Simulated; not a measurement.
# Timings for InGePH4: r²SCAN and PBE0

InGePH4 (SMILES [GeH3][PH][In]) has 7 atoms, and is taken here as neutral and with spin multiplicity 3, which need not be its ground state. A run at the PBE0/def2-TZVPD level (189 basis functions) took 21 s, on 2 threads of an Arm Neoverse V1. Every run below took under a minute.

Neighbour distances: In–P 2.68 Å, Ge–P 2.31 Å, Ge–H 1.54 to 1.57 Å, P–H 1.44 Å. Single point, run with an electronic-structure code. Settings: def2-TZVPD (189 functions); unrestricted; core potential. PBE0 took 21 s on 2 threads of an Arm Neoverse V1. Result: energy −2610.46209 hartree.

Another geometry was used too. Neighbour distances: In–P 2.71 Å, Ge–P 2.28 Å, Ge–H 1.51 to 1.56 Å, P–H 1.40 Å. Single point, run with an electronic-structure code. Settings: def2-SVP (96 functions); unrestricted; no search from other starts; core potential. r²SCAN-D4 took 5.1 s on 2 threads of an Arm Neoverse V1. Result: energy −2610.50574 hartree.

The PBE0/def2-TZVPD run was launched with `dft run input.yaml --threads 2 --pin off --max-ram 4350MiB --events-out events.jsonl --progress --plain --runs-dir runs`.

Each time is the wall time of a single run on a host shared with other jobs, which makes it rough. The times of the program are those of a development build of December 2026. Unless noted, its times include a search for a lower state from other starts. The results hold for the settings shown, and need not be converged.
